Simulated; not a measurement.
# Timings for CH3AlFSi: r²SCAN, CCSD(T) and more

CH3AlFSi (SMILES C[Si][Al+][F]) has 7 atoms, and is taken here with a charge of +1 and with spin multiplicity 1. A run at the CCSD(T)/def2-TZVP level (154 basis functions) finished in 18 s, on 1 thread of an Intel Xeon 6975P-C (Granite Rapids). Every run below took under a minute.

Neighbour distances: Al–Si 2.66 Å, Al–F 1.64 Å, Si–C 1.86 Å, C–H 1.10 to 1.11 Å. Single points, run with an electronic-structure code. Hardware for each run: 1 thread of an Intel Xeon 6975P-C (Granite Rapids).

| Method | Basis | Energy (hartree) | Correlation energy (hartree) | HOMO–LUMO gap (eV) | Wall time | Notes |
| --- | --- | --- | --- | --- | --- | --- |
| PBE0 | def2-TZVPD (190 functions) | −671.11679 | – | 3.53 | 5.4 s | also forces |
| CCSD(T) | def2-TZVP (154 functions) | −670.36834 | −0.61825 | – | 18 s | 12 frozen orbitals |

No ratio is drawn from the two times, since the runs differ in settings.

Another geometry was used too. Neighbour distances: Al–Si 2.46 Å, Al–F 1.63 Å, Si–C 1.91 Å, C–H 1.09 Å. Single point, computed with an electronic-structure code. Settings: def2-SVP (79 functions); no search from other starts. r²SCAN-D4 took 1.1 s on 1 thread of an Intel Xeon 6975P-C (Granite Rapids). Result: energy −671.00728 hartree, HOMO–LUMO gap 1.52 eV.

The CCSD(T)/def2-TZVP run was launched with `dft run input.yaml --threads 1 --pin off --max-ram 2610MiB --events-out events.jsonl --progress --plain --runs-dir runs`.

Times are wall-clock times, each measured once on a host shared with other jobs, which makes it rough. The times of the program are those of a development build of December 2026. Unless noted, its times include a search for a lower state from other starts. The results hold for the settings shown, and need not be converged.
